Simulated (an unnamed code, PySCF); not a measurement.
How long does PBE0 take for C4H9FSSi?

C4H9FSSi (SMILES CC([SiH3])C(=S)CF) has 16 atoms, and is taken here as neutral and with spin multiplicity 1. An NMR calculation at the PBE0/pcSseg-1 level (178 basis functions) finished in 68 s in PySCF, on 1 thread of an Intel Xeon at 2.5 GHz.

Neighbour distances include: C–S 1.63 Å, Si–C 1.95 Å, C–F 1.37 Å, C–C 1.46 to 1.52 Å. Single points, computed with the unnamed code. Hardware for each run: 4 threads of an Arm Neoverse V1.

Method     Basis                     Energy (hartree)  Notes
r²SCAN-D4  def2-SVP (151 functions)  −944.74328        no search from other starts
HF         STO-3G (52 functions)     −931.63697

Neighbour distances include: C–S 1.63 Å, Si–C 1.95 Å, C–F 1.37 Å, C–C 1.46 to 1.52 Å. NMR calculation with field gradients and a triplet excitation, computed with PySCF 2.14.0 (with in-house routines). Settings: pcSseg-1 (178 functions); density fitting. PBE0 took 68 s on 1 thread of an Intel Xeon at 2.5 GHz. Result: mean C shielding 77.1 ppm, mean H shielding 28.09 ppm, HOMO–LUMO gap 4.42 eV.

The r²SCAN-D4/def2-SVP run was launched with:
    dft run input.yaml --threads 4 --pin off --max-ram 7830MiB --events-out events.jsonl --progress --plain --runs-dir runs

Each time is the wall time of a single run on a shared host, where other jobs can slow it. The unnamed code was a development build of December 2026. Results belong to these settings; their convergence is not shown here.
